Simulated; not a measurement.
How long does r²SCAN take for ScHf2O2?

The system is a crystal of composition ScHf2O2. A run at the r²SCAN level (5 atoms, 12×12×4 k mesh) finished in 31 s, on 1 thread of an AMD EPYC 7R43 (Zen 3).

Cell: 5 atoms, space group P-3m1, edges of 3.172, 3.172 and 7.944 Å, angles of 90°, 90° and 120°, 13.84 Å³ per atom. Single points with forces and stress, computed with an electronic-structure code. Settings: a 12×12×4 k mesh; no spin polarisation. Each one ran with 1 thread of an AMD EPYC 7R43 (Zen 3).

Method  Basis        Gap (eV)  Pressure (GPa)  Largest force (eV/Å)  Wall time  Notes
PBE     PAW, 420 eV  none      0.0             0.001                 84 s       also bands on a path, DOS, Bader charges, populations and fields on a grid
r²SCAN  PAW, 500 eV  none      −3.2            0.179                 31 s

No ratio is drawn from the two times, since the runs differ in settings.

The r²SCAN run was launched with:
    dft run input.yaml --threads 1 --pin off --max-ram 2560MiB --backend cpu --events-out ev --progress --plain --runs-dir out

Times are wall-clock times, each measured once on a host shared with other jobs, which makes it rough. The times of the program are those of a development build of December 2026. The results hold for the settings shown, and need not be converged.
